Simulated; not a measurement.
# How long does PBE0 take for C2LiNaO?

C2LiNaO has 5 atoms, and is taken here as neutral and with spin multiplicity 3, which need not be its ground state. A run at the PBE0/def2-TZVPD level (166 basis functions) needed 36 s, on 1 thread of an Arm Neoverse V1. Every run below took under a minute.

Neighbour distances include: Na–C 2.26 to 2.75 Å, C–O 1.21 Å, Na–Li 3.60 Å, C–C 1.31 Å. Single point, run with an electronic-structure code. Settings: def2-TZVPD (166 functions); unrestricted. PBE0 took 36 s on 1 thread of an Arm Neoverse V1. Result: energy −320.92303 hartree.

Another geometry was used too. Neighbour distances include: Na–C 2.28 to 2.46 Å, C–O 1.21 Å, Na–Li 3.41 Å, C–C 1.26 Å. Single point, computed with an electronic-structure code. Settings: def2-SVP (66 functions); unrestricted; no search from other starts. r²SCAN-D4 took 5.7 s on 1 thread of an Arm Neoverse V1. Result: energy −320.85766 hartree.

The PBE0/def2-TZVPD run was launched with `dft run input.yaml --threads 1 --pin off --max-ram 2610MiB --events-out events.jsonl --progress --plain --runs-dir runs`.

Times are wall-clock times, each measured once on a host shared with other jobs, which makes it rough. The times of the program are those of a development build of December 2026. Unless noted, its times include a search for a lower state from other starts. Results belong to these settings; their convergence is not shown here.
